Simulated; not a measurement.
# InGa10O18: results and run times by method

The system is a supercell of composition InGa10O18 with a charge of −3 per cell. A run at the HSE06 level (29 atoms, 1×1×1 shifted k mesh) needed 19 s, on 8 threads of an Intel Xeon Platinum 8488C (Sapphire Rapids).

Cell: 29 atoms, edges of 9.250, 5.877 and 6.416 Å, angles of 103.3°, 103.9° and 90°, 11.34 Å³ per atom. Single points with forces, run with an electronic-structure code. Settings: no spin polarisation. Hardware for each run: 8 threads of an Intel Xeon Platinum 8488C (Sapphire Rapids).

| Method | Basis | k mesh | Gap (eV) | Largest force (eV/Å) | Wall time |
| --- | --- | --- | --- | --- | --- |
| LDA | PAW (an earlier set), 420 eV | 1×1×1 shifted | 3.79 | 0.678 | 1.5 s |
| PBE | PAW (an earlier set), 420 eV | 2×2×2 shifted | 3.21 | 0.042 | 3.3 s |
| r²SCAN | PAW (an earlier set), 500 eV | 1×1×1 shifted | 4.49 | 0.504 | 2.4 s |
| HSE06 | PAW (an earlier set), 420 eV | 1×1×1 shifted | 5.73 | 0.636 | 19 s |

On like hardware and at like settings, HSE06 took about 13 times as long as LDA. No ratio to LDA is drawn for r²SCAN, since the runs differ in settings. The gap is 1.94 eV wider with HSE06 than with LDA. At one k point in this cell, the results of HSE06 may be off.

The HSE06 run was launched with `dft run input.yaml --threads 8 --pin off --max-ram 18841MiB --backend cpu --events-out ev --progress --plain --runs-dir out`.

Times are wall-clock times, each measured once on a shared host, where other jobs can slow it. The program was a development build of December 2026, and later builds may differ in speed. Gaps lie between the cell's highest filled and lowest empty level on the k mesh. The 1×1×1 mesh is coarse, and a denser one would cost more. Results belong to these settings; their convergence is not shown here.
